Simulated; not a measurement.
# The cost of calculations on BaSrTi2O6

The system is a crystal of composition BaSrTi2O6. A relaxation of cell and atoms at the r²SCAN level (10 atoms, 8×6×6 k mesh) needed 8.9 min, on 4 threads of an AMD EPYC (Zen 3).

Starting cell: 10 atoms, space group Amm2, edges of 3.945, 5.657 and 5.657 Å, angles of 91.6°, 90° and 90°, 12.62 Å³ per atom. Relaxations of cell and atoms, run with an electronic-structure code. Further output: fields on a grid. Settings: an 8×6×6 k mesh; no spin polarisation. Hardware for each run: 4 threads of an AMD EPYC (Zen 3).
- PBE (plane waves to 420 eV with PAW): 8.4 min; relaxed volume 12.86 Å³/atom, gap 1.89 eV
- PBEsol (plane waves to 420 eV with PAW): 4.4 min; relaxed volume 12.22 Å³/atom, gap 1.86 eV
- r²SCAN (plane waves to 500 eV with PAW): 8.9 min; relaxed volume 12.45 Å³/atom, gap 2.26 eV

No ratio to PBE is drawn for r²SCAN, since the runs differ in settings.

The r²SCAN run was launched with `dft run input.yaml --threads 4 --pin off --max-ram 10240MiB --backend cpu --events-out ev --progress --plain --runs-dir out`.

Each time is the wall time of a single run on a host shared with other jobs, which makes it rough. The times of the program are those of a development build of December 2026. Gaps are read on the k mesh, which can miss the band edges. The results hold for the settings shown, and need not be converged.
